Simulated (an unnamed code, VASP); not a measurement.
# TaSbTe4: results and run times by method

The system is a crystal of composition TaSbTe4. A relaxation of cell and atoms at the r²SCAN+rVV10 level (6 atoms, 6×6×6 k mesh) needed 3.5 h in VASP, with 1 MPI rank on an AMD EPYC (Zen 5).

Starting cell: 6 atoms, space group I-4, edges of 7.278 Å, angles of 130.9°, 130.9° and 72°, 35.93 Å³ per atom. Relaxation of cell and atoms, computed with VASP 6.6.1. Settings: plane waves to 550 eV with PAW (Sb, Ta_pv, Te); a 6×6×6 k mesh; no spin polarisation. r²SCAN+rVV10 took 3.5 h with 1 MPI rank on an AMD EPYC (Zen 5). Result: relaxed volume 37.95 Å³/atom, gap 0.24 eV.

The time of r²SCAN+rVV10 includes a first relaxation with PBE, which took 40 min.

Starting cell: 6 atoms, space group P1, edges of 7.363, 7.368 and 7.304 Å, angles of 130.7°, 131.5° and 71.8°, 36.67 Å³ per atom. Relaxation of cell and atoms, computed with the unnamed code. Further output: fields on a grid. Settings: plane waves to 420 eV with PAW; a 4×4×4 k mesh; no spin polarisation; PBEsol. Result: relaxed volume 35.39 Å³/atom, gap 0.04 eV.

Each step of the r²SCAN+rVV10 run was launched with `mpirun -np 1 vasp_std > vasp.out`.

Each time is the wall time of a single run on a shared host, where other jobs can slow it. The unnamed code was a development build of December 2026. Gaps are read on the k mesh, which can miss the band edges. The results hold for the settings shown, and need not be converged.
